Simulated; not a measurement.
# CH4F2O2Sn: results and run times by method

CH4F2O2Sn has 10 atoms, and is taken here with a charge of +1 and with spin multiplicity 2. A run at the CCSD(T)/def2-TZVPP level (261 basis functions) needed 48 s, on one NVIDIA H100 GPU and 2 threads of an AMD EPYC 7R13 (Zen 3). Every run below took under five minutes.

Neighbour distances include: Sn–F 1.89 to 1.90 Å, Sn–O 1.92 to 1.93 Å, C–O 1.42 Å, O–H 0.96 Å. Single points, run with an electronic-structure code. Settings: unrestricted; core potential.

| Method | Basis | Energy (hartree) | Correlation energy (hartree) | Wall time | Hardware | Notes |
| --- | --- | --- | --- | --- | --- | --- |
| PBE-D4 | def2-TZVPP (261 functions) | −604.42368 | – | 24 s | 2 threads, AMD EPYC 7R13 (Zen 3) |  |
| r²SCAN-D4 | def2-TZVPP (261 functions) | −604.71819 | – | 45 s | 2 threads, AMD EPYC 7R13 (Zen 3) |  |
| B3LYP-D4 | def2-TZVPP (261 functions) | −604.88499 | – | 46 s | 2 threads, AMD EPYC 7R13 (Zen 3) |  |
| PBE0-D4 | def2-TZVPP (261 functions) | −604.41164 | – | 39 s | 2 threads, AMD EPYC 7R13 (Zen 3) |  |
| ωB97M-V | def2-TZVPP (261 functions) | −604.63880 | – | 76 s | 2 threads, AMD EPYC 7R13 (Zen 3) |  |
| B2PLYP | def2-TZVPP (261 functions) | −604.35486 | – | 37 s | 2 threads, AMD EPYC 7R13 (Zen 3) | 9 frozen orbitals |
| MP2 | def2-QZVPP (487 functions) | −603.78541 | −1.72050 | 15 s | 1 × NVIDIA H100 + 2 threads, AMD EPYC 7R13 (Zen 3) | 9 frozen orbitals |
| CCSD(T) | def2-TZVPP (261 functions) | −603.51840 | −1.47770 | 48 s | 1 × NVIDIA H100 + 2 threads, AMD EPYC 7R13 (Zen 3) | 9 frozen orbitals |

No ratio to PBE-D4/def2-TZVPP is drawn for the higher levels, because of different hardware or settings or searches for a lower state.

The CCSD(T)/def2-TZVPP run was launched with `dft run in.yaml --threads 2 --pin off --events-out ev --progress --plain --max-ram 32768MiB --backend cuda --devices 0, --max-vram 18GiB`.

Times are wall-clock times, each measured once on a shared host, where other jobs can slow it. Other jobs may have used the GPU too. The times of the program are those of a development build of December 2026. Unless noted, its times include a search for a lower state from other starts. Results belong to these settings; their convergence is not shown here.
